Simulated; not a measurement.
# The cost of calculations on CdZn2Sb2

The system is a crystal of composition CdZn2Sb2. A relaxation of cell and atoms at the r²SCAN level (5 atoms, 6×6×4 k mesh) took 1.7 min, on 1 thread of a virtual AMD Turin (Zen 5).

Starting cell: 5 atoms, space group P-3m1, edges of 4.302, 4.302 and 7.230 Å, angles of 90°, 90° and 120°, 23.18 Å³ per atom. Relaxation of cell and atoms, computed with an electronic-structure code. Settings: plane waves to 500 eV with PAW; a 6×6×4 k mesh; no spin polarisation. r²SCAN took 1.7 min on 1 thread of a virtual AMD Turin (Zen 5). Result: relaxed volume 24.08 Å³/atom, no gap.

Starting cell: 5 atoms, space group P-3m1, edges of 4.255, 4.255 and 7.238 Å, angles of 90°, 90° and 120°, 22.70 Å³ per atom. Relaxation of cell and atoms, computed with an electronic-structure code. Settings: plane waves to 420 eV with PAW; a 6×6×4 k mesh; no spin polarisation. PBEsol took 18 s on 1 thread of an AMD EPYC 9R45 (Zen 5). Result: relaxed volume 23.36 Å³/atom, no gap.

The r²SCAN run was launched with `dft run input.yaml --threads 1 --pin off --max-ram 2560MiB --backend cpu --events-out ev --progress --plain --runs-dir out`.

Times are wall-clock times, each measured once on a shared host, where other jobs can slow it. The program was a development build of December 2026, and later builds may differ in speed. Results belong to these settings; their convergence is not shown here.
